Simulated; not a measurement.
# FeSi216 at 2 levels of theory: results, times and hardware

The system is a supercell of composition FeSi216. A run at the HSE06 level (217 atoms, 1×1×1 shifted k mesh) needed 9.0 min, on one NVIDIA GB200 GPU and 8 threads of an Arm Neoverse V2.

Cell: 217 atoms, edges of 16.298 Å, angles of 90°, 19.95 Å³ per atom. Single point with forces, populations and analysis of states, computed with an electronic-structure code. Settings: plane waves to 420 eV with PAW; a 1×1×1 shifted k mesh; spin-polarised; symmetry off. HSE06 took 9.0 min on one NVIDIA GB200 GPU and 8 threads of an Arm Neoverse V2. Result: largest force 0.221 eV/Å.

At one k point in this cell, the results of HSE06 may be off.

Starting cell: 217 atoms, edges of 16.298 Å, angles of 90°, 19.95 Å³ per atom. Its atoms' positions may differ from those above. Relaxation of the atoms, run with an electronic-structure code. Further output: populations. Settings: plane waves to 420 eV with PAW; a 1×1×1 k mesh; spin-polarised. PBEsol took 23 s on one NVIDIA H100 GPU and 5 threads of an AMD EPYC 7R13 (Zen 3). Result: gap 0.43 eV, net moment 2.00 μB.

The HSE06 run was launched with `dft run in.yaml --threads 8 --pin off --max-ram 118750MiB --runs-dir r --events-out ev --progress --plain --backend cuda --devices 0, --max-vram 170GiB`.

Times are wall-clock times, each measured once on a shared host, where other jobs can slow it. Other jobs may have used the GPU too. The program was a development build of December 2026, and later builds may differ in speed. With spin, its times can include a search for a lower state. Gaps lie between the cell's highest filled and lowest empty level on the k mesh. Results belong to these settings; their convergence is not shown here.
